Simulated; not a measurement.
# How long does PBE0 take for C3H3F5N2?

C3H3F5N2 (SMILES N=C(N)C(F)(F)C(F)(F)F) has 13 atoms, and is taken here as neutral and with spin multiplicity 1. A geometry optimisation at the PBE0-D4/def2-TZVP level (328 basis functions) needed 2.5 min, on 4 threads of an Arm Neoverse V1. Every run below took under five minutes.

Neighbour distances at the start: C–F 1.34 to 1.37 Å, C–N 1.28 to 1.37 Å, C–C 1.54 to 1.56 Å, N–H 1.02 to 1.03 Å. Geometry optimisations, run with an electronic-structure code.

| Method | Basis | Energy (hartree) | Dipole (D) | Wall time | Hardware |
| --- | --- | --- | --- | --- | --- |
| PBE-D4 | def2-SVP (155 functions) | −723.58600 | 1.85 | 15 s | 4 threads, Intel Xeon Platinum 8488C (Sapphire Rapids) |
| HF | 6-31G* (156 functions) | −721.43859 | 1.69 | 56 s | 4 threads, Intel Xeon Platinum 8488C (Sapphire Rapids) |
| PBE0-D4 | def2-TZVP (328 functions) | −724.44239 | 1.97 | 2.5 min | 4 threads, Arm Neoverse V1 |

No ratio to PBE-D4/def2-SVP is drawn for PBE0-D4/def2-TZVP, since the runs differ in hardware and settings.

The PBE0-D4/def2-TZVP run was launched with `dft run input.yaml --threads 4 --pin off --max-ram 10240MiB --backend cpu --events-out ev --progress --plain --runs-dir out`.

Times are wall-clock times, each measured once on a shared host, where other jobs can slow it. The program was a development build of December 2026, and later builds may differ in speed. Unless noted, its times include a search for a lower state from other starts. The results hold for the settings shown, and need not be converged.
